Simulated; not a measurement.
# How long does CCSD(T) take for C6H8O?

C6H8O (SMILES C=C1C=C(O)CC1) has 15 atoms, and is taken here as neutral and with spin multiplicity 1. A run at the CCSD(T)/def2-SVP level (138 basis functions) needed 84 s, on 2 threads of an Intel Xeon at 2.5 GHz (Skylake/Cascade Lake). Every run below took under five minutes.

Neighbour distances: C–O 1.35 Å, C–C 1.34 to 1.55 Å, O–H 0.97 Å, C–H 1.09 to 1.10 Å. Single points, run with an electronic-structure code. Each one ran with 2 threads of an Intel Xeon at 2.5 GHz (Skylake/Cascade Lake).
- MP2 (def2-TZVPP, 329 functions; 7 frozen orbitals): 45 s; energy −308.02077 hartree, correlation energy −1.20760 hartree
- CCSD(T) (def2-SVP, 138 functions; 7 frozen orbitals): 84 s; energy −307.54679 hartree, correlation energy −1.07957 hartree

No cost ratio is given, since the runs differ in settings.

Another geometry was used too. Neighbour distances: C–O 1.36 Å, C–C 1.33 to 1.54 Å, O–H 0.96 Å, C–H 1.07 to 1.09 Å. Single point, computed with an electronic-structure code. Settings: def2-SVP (138 functions); no search from other starts. r²SCAN-D4 took 6.6 s on 2 threads of an Intel Xeon at 2.5 GHz (Skylake/Cascade Lake). Result: energy −308.23728 hartree, HOMO–LUMO gap 4.19 eV.

The CCSD(T)/def2-SVP run was launched with `dft run input.yaml --threads 2 --pin off --max-ram 5220MiB --events-out events.jsonl --progress --plain --runs-dir runs`.

Each time is the wall time of a single run on a host shared with other jobs, which makes it rough. The program was a development build of December 2026, and later builds may differ in speed. Unless noted, its times include a search for a lower state from other starts. The results hold for the settings shown, and need not be converged.
